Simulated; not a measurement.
# Timings for Cd4SeS3: PBE, HSE06 and more

The system is a crystal of composition Cd4SeS3. A run at the HSE06 level (8 atoms, 4×4×4 k mesh) took 1.8 min, on 8 threads of an Intel Xeon 6975P-C (Granite Rapids).

Cell: 8 atoms, space group Cm, edges of 4.168, 7.217 and 7.966 Å, angles of 116.9°, 105.2° and 90°, 25.53 Å³ per atom. Single points with forces and stress, run with an electronic-structure code. Settings: no spin polarisation.

| Method | Basis | k mesh | Gap (eV) | Pressure (GPa) | Largest force (eV/Å) | Wall time | Hardware | Notes |
| --- | --- | --- | --- | --- | --- | --- | --- | --- |
| PBEsol | PAW (an earlier set), 420 eV | 4×2×4 | 0.86 | 0.0 | 0.012 | 4.2 s | 3 threads, Intel Xeon at 2.3 GHz |  |
| r²SCAN | PAW (an earlier set), 500 eV | 8×8×8 | 1.46 | 1.7 | 0.013 | 29 s | 4 threads, AMD EPYC 9R45 (Zen 5) |  |
| HSE06 | PAW (an earlier set), 420 eV | 4×4×4 | 1.99 | 1.9 | 0.021 | 1.8 min | 8 threads, Intel Xeon 6975P-C (Granite Rapids) | also bands on a path and fields on a grid |

No ratio to PBEsol is drawn for r²SCAN or HSE06, since the runs differ in hardware and settings.

Starting cell: 8 atoms, space group Cm, edges of 4.178, 7.236 and 7.972 Å, angles of 117°, 105.2° and 90°, 25.66 Å³ per atom. Relaxations of cell and atoms, run with an electronic-structure code. Settings: an 8×8×8 k mesh; no spin polarisation.

| Method | Basis | Relaxed volume (Å³/atom) | Gap (eV) | Wall time | Hardware | Notes |
| --- | --- | --- | --- | --- | --- | --- |
| PBE | PAW (an earlier set), 420 eV | 26.93 | 0.88 | 12 min | 4 threads, AMD EPYC 7571 |  |
| r²SCAN | PAW (an earlier set), 500 eV | 26.24 | 1.40 | 6.5 min | 4 threads, Intel Xeon 6975P-C (Granite Rapids) | also fields on a grid |

No ratio is drawn from the two times, since the runs differ in hardware and settings.

The HSE06 run was launched with `dft run input.yaml --threads 8 --pin off --max-ram 22528MiB --backend cpu --events-out ev --progress --plain --runs-dir out`.

Times are wall-clock times, each measured once on a host shared with other jobs, which makes it rough. The program was a development build of December 2026, and later builds may differ in speed. Gaps are read on the k mesh, which can miss the band edges. The results hold for the settings shown, and need not be converged.
